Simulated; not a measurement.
# SrAl15HO24: results and run times by method

The system is a supercell of composition SrAl15HO24 with a charge of +1 per cell. A run at the HSE06 level (41 atoms, 1×1×1 shifted k mesh) took 88 s, on 8 threads of an Arm Neoverse V1, building on an earlier run. Every run below took under five minutes.

Cell: 41 atoms, edges of 5.181, 10.361 and 10.361 Å, angles of 55.3°, 8.54 Å³ per atom. Single points with forces, computed with an electronic-structure code. Settings: a 1×1×1 shifted k mesh; spin-polarised; total moment held. Each run used 8 threads of an Arm Neoverse V1.

| Method | Basis | Gap (eV) | Largest force (eV/Å) | Net moment (μB) | Wall time | Notes |
| --- | --- | --- | --- | --- | --- | --- |
| PBE | PAW (an earlier set), 550 eV | 0.28 | 0.028 | 1.00 | 10 s |  |
| r²SCAN | PAW (an earlier set), 500 eV | 0.33 | 0.481 | 1.00 | 18 s |  |
| HSE06 | PAW (an earlier set), 420 eV | 0.78 | 0.564 | 1.00 | 88 s | started from an earlier run; also populations, field gradients and analysis of states |

No ratio to PBE is drawn for r²SCAN or HSE06, since the runs differ in settings. At one k point in this cell, the results of HSE06 may be off.

The HSE06 run was launched with `dft run input.yaml --threads 8 --pin off --max-ram 19783MiB --backend cpu --events-out ev --progress --plain --runs-dir out`.

Each time is the wall time of a single run on a host shared with other jobs, which makes it rough. The times of the program are those of a development build of December 2026. With spin, its times can include a search for a lower state. Gaps lie between the cell's highest filled and lowest empty level on the k mesh. The 1×1×1 mesh is coarse, and a denser one would cost more. The results hold for the settings shown, and need not be converged.
